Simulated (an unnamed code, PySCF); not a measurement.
C2HAlO at 5 levels of theory: results, times and hardware

C2HAlO (SMILES C#C[O][Al]) has 5 atoms, and is taken here as neutral and with spin multiplicity 1. A run at the CCSD(T)/def2-TZVPP level (149 basis functions) needed 7.5 s in the unnamed code, on 1 thread of an Arm Neoverse V1.

Neighbour distances: Al–O 1.75 Å, C–O 1.28 Å, C–C 1.21 Å, C–H 1.07 Å. Single points, run with the unnamed code. Hardware for each run: 1 thread of an Arm Neoverse V1.

Method   Basis                       Energy (hartree)  Correlation energy (hartree)  HOMO–LUMO gap (eV)  Dipole (D)  Wall time  Notes
PBE0     def2-TZVPD (166 functions)  −394.19601        –                             5.38                1.93        5.7 s      also forces
CCSD(T)  def2-TZVPP (149 functions)  −393.75188        −0.62392                      –                   –           7.5 s      8 frozen orbitals

No ratio is drawn from the two times, since the runs differ in settings.

Another geometry was used too. Neighbour distances: Al–O 1.75 Å, C–O 1.27 Å, C–C 1.21 Å, C–H 1.07 Å. Single points, run with PySCF 2.14.0 (with in-house routines). Settings: ma-def2-TZVP (152 functions); density fitting. Hardware for each run: 1 thread of an Arm Neoverse V1.

Method        Energy (hartree)  HOMO–LUMO gap (eV)  Dipole (D)
BLYP-D3(BJ)   −394.47902        3.44                1.93
B3LYP-D3(BJ)  −394.52116        4.90                2.04

Another geometry was used too. Neighbour distances: Al–O 1.67 Å, C–O 1.29 Å, C–C 1.20 Å, C–H 1.05 Å. Single point, run with the unnamed code. Settings: def2-SVP (65 functions); no search from other starts. r²SCAN-D4 took 1.4 s on 1 thread of an Arm Neoverse V1. Result: energy −394.10589 hartree.

The CCSD(T)/def2-TZVPP run was launched with:
    dft run input.yaml --threads 1 --pin off --max-ram 2610MiB --events-out events.jsonl --progress --plain --runs-dir runs

Each time is the wall time of a single run on a shared host, where other jobs can slow it. The unnamed code was a development build of December 2026, and later builds may differ in speed. Unless noted, its times include a search for a lower state from other starts. Results belong to these settings; their convergence is not shown here.
